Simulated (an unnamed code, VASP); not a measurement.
# Sn2SeS at 3 levels of theory: results, times and hardware

The system is a crystal of composition Sn2SeS. A run at the HSE06 level (4 atoms, 4×4×4 k mesh) needed 74 min in VASP, with 1 MPI rank on an AMD EPYC (Zen 5).

Cell: 4 atoms, space group P4/mmm, edges of 4.174, 4.174 and 5.930 Å, angles of 90°, 25.83 Å³ per atom. Single points with forces and stress, run with VASP 6.6.1. Settings: no spin polarisation.

| Method | Basis | k mesh | Gap (eV) | Pressure (GPa) | Wall time | Hardware | Notes |
| --- | --- | --- | --- | --- | --- | --- | --- |
| PBE | PAW (S, Se, Sn_d), 500 eV | 4×4×4 | 0.48 | 0.6 | 44 s | 1 MPI rank, Intel Xeon 6975P-C (Granite Rapids) | also fields on a grid |
| r²SCAN | PAW (S, Se, Sn_d), 550 eV | 6×6×4 | 0.34 | 0.0 | 3.2 min | 1 MPI rank, AMD EPYC (Zen 5) |  |
| HSE06 | PAW (S, Se, Sn_d), 400 eV | 4×4×4 | 0.28 | −0.7 | 74 min | 1 MPI rank, AMD EPYC (Zen 5) |  |

No ratio to PBE is drawn for r²SCAN or HSE06, since the runs differ in hardware and settings. The times of r²SCAN and HSE06 include a first step with PBE, which took 47 s and 21 s.

The cell is the same as above. Single points, computed with the unnamed code. Settings: no spin polarisation.

| Method | Basis | k mesh | Gap (eV) | Pressure (GPa) | Hardware | Notes |
| --- | --- | --- | --- | --- | --- | --- |
| PBE | PAW, 420 eV | 6×6×4 | none | 1.1 | 2 threads, Arm Neoverse V1 | also forces, stress and bands on a path |
| r²SCAN | PAW, 500 eV | 6×6×4 | 0.34 | 0.0 | 2 threads, Arm Neoverse V1 | also forces and stress |
| HSE06 | PAW, 420 eV | 4×4×4 | none | – | 4 threads, Arm Neoverse V1 | also bands on a path and Wannier functions |

No ratio to PBE is drawn for r²SCAN or HSE06, since the runs differ in hardware or settings.

Starting cell: 4 atoms, space group P4/mmm, edges of 4.201, 4.201 and 5.972 Å, angles of 90°, 26.35 Å³ per atom. Relaxation of cell and atoms, run with VASP 6.6.1. Settings: plane waves to 550 eV with PAW (S, Se, Sn_d); a 6×6×4 k mesh; no spin polarisation. r²SCAN took 8.0 min with 1 MPI rank on an AMD EPYC (Zen 5). Result: relaxed volume 25.82 Å³/atom, gap 0.34 eV.

The time of r²SCAN includes a first relaxation with PBE, which took 36 s.

Each step of the HSE06 (VASP) run was launched with `mpirun -np 1 vasp_std > vasp.out`.

Each time is the wall time of a single run on a shared host, where other jobs can slow it. The unnamed code was a development build of December 2026. Gaps are read on the k mesh, which can miss the band edges. Results belong to these settings; their convergence is not shown here.
